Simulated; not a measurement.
# How long does CCSD(T) take for C7H4N2O?

C7H4N2O (SMILES C#Cc1cnc(C=O)nc1) has 14 atoms, and is taken here as neutral and with spin multiplicity 1. A run at the CCSD(T)/def2-SVP level (160 basis functions) needed 3.3 min, on 2 threads of an Intel Xeon at 2.5 GHz (Skylake/Cascade Lake). Every run below took under five minutes.

Neighbour distances: C–O 1.20 Å, C–N 1.32 to 1.34 Å, C–C 1.22 to 1.50 Å, C–H 1.07 to 1.12 Å. Single points, run with an electronic-structure code. Each one ran with 2 threads of an Intel Xeon at 2.5 GHz (Skylake/Cascade Lake).
- MP2 (def2-TZVPP, 366 functions; 10 frozen orbitals): 70 s; energy −452.92704 hartree, correlation energy −1.67785 hartree
- CCSD(T) (def2-SVP, 160 functions; 10 frozen orbitals): 3.3 min; energy −452.20899 hartree, correlation energy −1.47222 hartree

No ratio is drawn from the two times, since the runs differ in settings.

Another geometry was used too. Neighbour distances: C–O 1.20 Å, C–N 1.31 to 1.33 Å, C–C 1.20 to 1.49 Å, C–H 1.05 to 1.11 Å. Single point, run with an electronic-structure code. Settings: def2-SVP (160 functions); no search from other starts. r²SCAN-D4 took 8.4 s on 2 threads of an Intel Xeon at 2.5 GHz (Skylake/Cascade Lake). Result: energy −453.19730 hartree, HOMO–LUMO gap 2.74 eV.

The CCSD(T)/def2-SVP run was launched with `dft run input.yaml --threads 2 --pin off --max-ram 5220MiB --events-out events.jsonl --progress --plain --runs-dir runs`.

Each time is the wall time of a single run on a shared host, where other jobs can slow it. The program was a development build of December 2026, and later builds may differ in speed. Unless noted, its times include a search for a lower state from other starts. The results hold for the settings shown, and need not be converged.
